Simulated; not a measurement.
# ZnSiAs2: results and run times by method

The system is a crystal of composition ZnSiAs2. A run at the HSE06 level (4 atoms, 6×6×4 k mesh) finished in 3.8 min, on 2 threads of an Arm Neoverse V1. Every run below took under ten minutes.

Cell: 4 atoms, space group P3m1, edges of 3.944, 3.944 and 6.489 Å, angles of 90°, 90° and 120°, 21.85 Å³ per atom. Single points with forces and stress, computed with an electronic-structure code. Settings: a 6×6×4 k mesh; no spin polarisation.

| Method | Basis | Gap (eV) | Pressure (GPa) | Largest force (eV/Å) | Wall time | Hardware | Notes |
| --- | --- | --- | --- | --- | --- | --- | --- |
| PBE | PAW, 420 eV | none | 2.3 | 0.189 | 3.6 s | 4 threads, Arm Neoverse N1 | also fields on a grid |
| r²SCAN | PAW, 500 eV | none | 0.0 | 0.000 | 8.9 s | 2 threads, Arm Neoverse V1 |  |
| HSE06 | PAW, 420 eV | none | 0.5 | 0.116 | 3.8 min | 2 threads, Arm Neoverse V1 | also bands on a path |
| PBE0 | PAW, 420 eV | none | 0.3 | 0.206 | 4.1 min | 2 threads, Arm Neoverse V1 |  |

No ratio to PBE is drawn for r²SCAN, HSE06 or PBE0, since the runs differ in hardware and settings.

The starting cell is the same as above. Relaxation of cell and atoms, run with an electronic-structure code. Settings: plane waves to 420 eV with PAW; a 6×6×4 k mesh; no spin polarisation. HSE06 took 7.7 min on 2 threads of an Arm Neoverse V1. Result: relaxed volume 22.06 Å³/atom, no gap.

Starting cell: 4 atoms, space group P3m1, edges of 3.982, 3.982 and 6.568 Å, angles of 90°, 90° and 120°, 22.55 Å³ per atom. Relaxations of cell and atoms, computed with an electronic-structure code. Settings: a 6×6×4 k mesh; no spin polarisation. Each one ran with 2 threads of an Arm Neoverse V1.

| Method | Basis | Relaxed volume (Å³/atom) | Gap (eV) | Wall time | Notes |
| --- | --- | --- | --- | --- | --- |
| LDA | PAW, 420 eV | 20.98 | none | 19 s |  |
| r²SCAN | PAW, 500 eV | 21.85 | none | 58 s | also fields on a grid |

No cost ratio is given, since the runs differ in settings.

The HSE06 (single point) run was launched with `dft run input.yaml --threads 2 --pin off --max-ram 2211MiB --backend cpu --events-out ev --progress --plain --runs-dir out`.

Times are wall-clock times, each measured once on a host shared with other jobs, which makes it rough. The times of the program are those of a development build of December 2026. The results hold for the settings shown, and need not be converged.
